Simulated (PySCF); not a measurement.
# Timings for C2H4NS: PBE, PBE0 and more

C2H4NS (SMILES C=C(N)[S-]) has 8 atoms, and is taken here with a charge of −1 and with spin multiplicity 1. A run at the PBE0-D3(BJ)/ma-def2-TZVP level (170 basis functions) finished in 4.2 s in PySCF, on 1 thread of an Arm Neoverse V1.

Neighbour distances include: C–S 1.74 Å, C–N 1.41 Å, C–C 1.37 Å, N–H 1.01 to 1.02 Å. Single points, computed with PySCF 2.14.0 (with in-house routines). Settings: ma-def2-TZVP (170 functions); density fitting. Each run used 1 thread of an Arm Neoverse V1.

| Method | Energy (hartree) | HOMO–LUMO gap (eV) | Wall time |
| --- | --- | --- | --- |
| LDA | −529.12437 | 2.22 | 9.1 s |
| PBE-D3(BJ) | −531.32160 | 2.06 | 11 s |
| HF | −530.10343 | 6.76 | 1.3 s |
| PBE0-D3(BJ) | −531.35841 | 3.47 | 4.2 s |

At the same numerical settings on the same kind of machine, PBE0-D3(BJ) took about 0.38 times as long as PBE-D3(BJ). A ratio under one can come from fewer iterations or a quieter host. The highest filled level lies above zero in at least one run, where the extra charge is then held only by the finite basis.

Each time is the wall time of a single run on a shared host, where other jobs can slow it. The results hold for the settings shown, and need not be converged.
